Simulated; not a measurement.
Si2H3O2Cl at 4 levels of theory: results, times and hardware

Si2H3O2Cl (SMILES O[Si]O[SiH2]Cl) has 8 atoms, and is taken here as neutral and with spin multiplicity 1. A run at the CCSD(T)/def2-SVP level (97 basis functions) took 5.4 s, on 1 thread of an Intel Xeon 6975P-C (Granite Rapids).

Neighbour distances: Si–Cl 2.10 Å, Si–O 1.64 to 1.69 Å, Si–H 1.48 Å, O–H 0.97 Å. Single points, computed with an electronic-structure code. Each run used 1 thread of an Intel Xeon 6975P-C (Granite Rapids).

Method   Basis                       Energy (hartree)  Correlation energy (hartree)  HOMO–LUMO gap (eV)  Dipole (D)  Wall time  Notes
PBE0     def2-TZVPD (239 functions)  −1191.14846       –                             6.02                1.54        9.6 s      also forces
MP2      def2-TZVPP (230 functions)  −1190.00073       −0.88025                      –                   –           5.7 s      17 frozen orbitals
CCSD(T)  def2-SVP (97 functions)     −1189.28367       −0.73254                      –                   –           5.4 s      17 frozen orbitals

No ratio to PBE0/def2-TZVPD is drawn for MP2/def2-TZVPP or CCSD(T)/def2-SVP, since the runs differ in settings.

Another geometry was used too. Neighbour distances: Si–Cl 2.03 Å, Si–O 1.60 to 1.66 Å, Si–H 1.45 Å, O–H 0.96 Å. Single point, computed with an electronic-structure code. Settings: def2-SVP (97 functions); no search from other starts. r²SCAN-D4 took 1.4 s on 1 thread of an Intel Xeon 6975P-C (Granite Rapids). Result: energy −1190.98163 hartree, HOMO–LUMO gap 4.44 eV.

The CCSD(T)/def2-SVP run was launched with:
    dft run input.yaml --threads 1 --pin off --max-ram 2610MiB --events-out events.jsonl --progress --plain --runs-dir runs

Times are wall-clock times, each measured once on a host shared with other jobs, which makes it rough. The program was a development build of December 2026, and later builds may differ in speed. Unless noted, its times include a search for a lower state from other starts. Results belong to these settings; their convergence is not shown here.
